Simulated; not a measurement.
SiH4TeSO2 at 11 levels of theory: results, times and hardware

SiH4TeSO2 (SMILES O[Si](O)(S)[TeH]) has 9 atoms, and is taken here as neutral and with spin multiplicity 1. A run at the CCSD(T)/def2-TZVPP level (252 basis functions) needed 4.1 min, on 4 threads of a virtual AMD Turin. Every run below took under five minutes.

Neighbour distances include: Si–Te 2.49 Å, Si–S 2.13 Å, Si–O 1.64 Å, Te–H 1.66 Å. Single points, computed with an electronic-structure code. Settings: core potential. Hardware for each run: 4 threads of a virtual AMD Turin.

Method     Basis                       Energy (hartree)  Correlation energy (hartree)  HOMO–LUMO gap (eV)  Dipole (D)  Wall time  Notes
LDA        def2-TZVPP (252 functions)  −1104.82402       –                             4.09                –           2.1 s
BLYP-D4    def2-TZVPP (252 functions)  −1108.75385       –                             4.03                –           2.9 s
B97M-V     def2-TZVPP (252 functions)  −1108.58841       –                             4.52                –           8.5 s
r²SCAN-D4  def2-TZVPP (252 functions)  −1108.80472       –                             4.56                1.63        6.0 s      also forces
HSE06-D4   def2-TZVPP (252 functions)  −1108.39704       –                             5.20                –           6.5 s
PBE0-D4    def2-TZVPP (252 functions)  −1108.41971       –                             5.97                –           5.0 s
ωB97X-V    def2-TZVPP (252 functions)  −1108.64580       –                             10.20               –           11 s
PBE-QIDH   def2-TZVPP (252 functions)  −1108.06166       –                             –                   –           9.6 s      16 frozen orbitals
MP2        def2-QZVPP (456 functions)  −1107.27793       −1.46843                      –                   –           23 s       16 frozen orbitals
RPA@PBE    def2-TZVPP (252 functions)  −1107.53539       −1.82287                      –                   –           7.5 s      16 frozen orbitals
CCSD(T)    def2-TZVPP (252 functions)  −1107.06925       −1.28931                      –                   –           4.1 min    16 frozen orbitals

On like hardware and at like settings, PBE-QIDH/def2-TZVPP took about 4.5 times as long as LDA/def2-TZVPP, RPA@PBE/def2-TZVPP about 3.6 times and CCSD(T)/def2-TZVPP about 120 times. No ratio to LDA/def2-TZVPP is drawn for r²SCAN-D4/def2-TZVPP or MP2/def2-QZVPP, since the runs differ in settings.

Times are wall-clock times, each measured once on a shared host, where other jobs can slow it. The program was a development build of December 2026, and later builds may differ in speed. Unless noted, its times include a search for a lower state from other starts. The results hold for the settings shown, and need not be converged.
